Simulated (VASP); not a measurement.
# What PBE and r²SCAN cost for PdPb2Te2O6Cl2

The system is a periodic cell of composition PdPb2Te2O6Cl2. A run at the r²SCAN level (26 atoms, 3×4×2 k mesh) needed 6.7 min in VASP, on one NVIDIA H100 GPU and 4 MPI ranks on an AMD EPYC 7R13 (Zen 3). Every run below took under ten minutes.

Cell: 26 atoms, space group P2_1/c, edges of 8.318, 5.554 and 13.305 Å, angles of 90°, 124° and 90°, 19.61 Å³ per atom. Single points with forces, stress and field gradients, run with VASP 6.6.1. Settings: a 3×4×2 k mesh; no spin polarisation. Hardware for each run: one NVIDIA H100 GPU and 4 MPI ranks on an AMD EPYC 7R13 (Zen 3).

| Method | Basis | Gap (eV) | Pressure (GPa) | Largest force (eV/Å) | Wall time |
| --- | --- | --- | --- | --- | --- |
| PBE | PAW (Cl, O, Pb_d, Pd, Te), 520 eV | 1.43 | −0.2 | 0.256 | 3.7 min |
| r²SCAN | PAW (Cl, O, Pb_d, Pd, Te), 580 eV | 1.78 | −3.4 | 0.892 | 6.7 min |

No cost ratio is given, since the runs differ in settings. The time of r²SCAN includes a first step with PBE, which took 2.9 min. A busy host probably lengthened the runs of PBE and r²SCAN.

Each step of the r²SCAN run was launched with `mpirun -np 4 vasp_std > vasp.out`.

Times are wall-clock times, each measured once on a shared host, where other jobs can slow it. Other jobs may have used the GPU too. Gaps are read on the k mesh, which can miss the band edges. The results hold for the settings shown, and need not be converged.
